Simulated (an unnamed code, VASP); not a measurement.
# What r²SCAN cost for NiS2

The system is a crystal of composition NiS2. A relaxation of cell and atoms at the r²SCAN+rVV10 level (6 atoms, 8×8×8 k mesh) needed 2.1 min in the unnamed code, on 2 threads of an Arm Neoverse V2.

Starting cell: 6 atoms, space group I4_1/amd, edges of 6.193 Å, angles of 138.2°, 138.2° and 60.6°, 17.42 Å³ per atom. Relaxation of cell and atoms, computed with the unnamed code. Settings: plane waves to 500 eV with PAW; an 8×8×8 k mesh; no spin polarisation. r²SCAN+rVV10 took 2.1 min on 2 threads of an Arm Neoverse V2. Result: relaxed volume 17.13 Å³/atom, no gap.

The cell is the same as at the start above. Single point with forces and stress, run with VASP 6.6.1. Settings: plane waves to 600 eV with PAW (Ni, S); a 6×6×6 k mesh; no spin polarisation; PBEsol. Result: no gap, pressure 0.0 GPa.

The r²SCAN+rVV10 run was launched with `dft run input.yaml --threads 2 --pin off --max-ram 2211MiB --backend cpu --events-out ev --progress --plain --runs-dir out`.

Times are wall-clock times, each measured once on a host shared with other jobs, which makes it rough. The unnamed code was a development build of December 2026, and later builds may differ in speed. Results belong to these settings; their convergence is not shown here.
